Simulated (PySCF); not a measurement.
How long does PBE0 take for C5H8O4?

C5H8O4 (SMILES C=C(OC)OC(=O)OC) has 17 atoms, and is taken here as neutral and with spin multiplicity 1. An NMR calculation at the PBE0/pcSseg-1 level (193 basis functions) took 23 s in PySCF, on 1 thread of an Arm Neoverse V2. Every run below took under a minute.

Neighbour distances: C–O 1.19 to 1.42 Å, C–C 1.32 Å, C–H 1.07 to 1.09 Å. NMR calculation, run with PySCF 2.14.0 (with in-house routines). Settings: pcSseg-1 (193 functions); density fitting. PBE0 took 23 s on 1 thread of an Arm Neoverse V2. Result: mean C shielding 83.9 ppm, mean H shielding 27.89 ppm, HOMO–LUMO gap 7.52 eV.

Neighbour distances: C–O 1.19 to 1.42 Å, C–C 1.32 Å, C–H 1.07 to 1.09 Å. NMR calculation, computed with PySCF 2.14.0 (with in-house routines). Settings: pcSseg-1 (193 functions); density fitting; continuum solvent, chloroform. CAM-B3LYP took 37 s on 1 thread of an Arm Neoverse V1. Result: mean C shielding 79.2 ppm, mean H shielding 27.74 ppm, HOMO–LUMO gap 9.98 eV.

Times are wall-clock times, each measured once on a shared host, where other jobs can slow it. The results hold for the settings shown, and need not be converged.
